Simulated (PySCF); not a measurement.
# How long does B3LYP take for C6H10O2Si?

C6H10O2Si (SMILES CC#C[SiH]1OCCCO1) has 19 atoms, and is taken here as neutral and with spin multiplicity 1. A TDDFT calculation at the B3LYP/def2-SVPD level (270 basis functions) needed 73 s in PySCF, on 1 thread of an AMD EPYC 7R43 (Zen 3). Every run below took under five minutes.

Neighbour distances include: Si–O 1.64 Å, Si–C 1.84 Å, C–O 1.40 Å, C–C 1.20 to 1.53 Å. NMR calculation with field gradients, run with PySCF 2.14.0 (with in-house routines). Settings: pcSseg-1 (210 functions); density fitting. PBE0 took 67 s on 1 thread of an Arm Neoverse N1. Result: mean C shielding 125.1 ppm, mean H shielding 28.52 ppm, HOMO–LUMO gap 8.00 eV.

Another geometry was used too. Neighbour distances include: Si–O 1.66 Å, Si–C 1.81 Å, C–O 1.41 Å, C–C 1.22 to 1.52 Å. TDDFT calculation with polarisability, run with PySCF 2.14.0 (with in-house routines). Settings: def2-SVPD (270 functions); density fitting; continuum solvent, acetonitrile. B3LYP (6 singlets) took 73 s on 1 thread of an AMD EPYC 7R43 (Zen 3). Result: lowest singlet excitation 5.77 eV, HOMO–LUMO gap 7.28 eV.

Times are wall-clock times, each measured once on a shared host, where other jobs can slow it. Results belong to these settings; their convergence is not shown here.
